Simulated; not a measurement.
What PBE and CCSD(T) cost for SiH3TeO

SiH3TeO has 6 atoms, and is taken here with a charge of −1 and with spin multiplicity 1. A run at the CCSD(T)/def2-TZVPPD level (198 basis functions) needed 1.7 min, on 2 threads of an Arm Neoverse V2. Every run below took under five minutes.

Neighbour distances: Si–Te 2.53 Å, Te–O 2.03 Å, Si–H 1.52 Å, O–H 0.97 Å. Single points, run with an electronic-structure code. Settings: def2-TZVPPD (198 functions); core potential. Each one ran with 2 threads of an Arm Neoverse V2.

Method     Energy (hartree)  Correlation energy (hartree)  HOMO–LUMO gap (eV)  Wall time  Notes
PBE-D4     −634.40413        –                             –                   2.1 s
r²SCAN-D4  −634.67063        –                             –                   4.9 s
B3LYP-D4   −634.75406        –                             –                   3.1 s
PBE0-D4    −634.44090        –                             3.89                3.1 s
ωB97M-V    −634.55005        –                             –                   11 s
CCSD(T)    −633.47381        −0.88211                      –                   1.7 min    10 frozen orbitals

With matching settings and hardware, r²SCAN-D4 took about 2.3 times as long as PBE-D4, ωB97M-V about 5.2 times and CCSD(T) about 48 times.

The CCSD(T) run was launched with:
    dft run in.yaml --threads 2 --pin off --events-out ev --progress --plain --max-ram 4352MiB

Times are wall-clock times, each measured once on a shared host, where other jobs can slow it. The times of the program are those of a development build of December 2026. Unless noted, its times include a search for a lower state from other starts. Results belong to these settings; their convergence is not shown here.
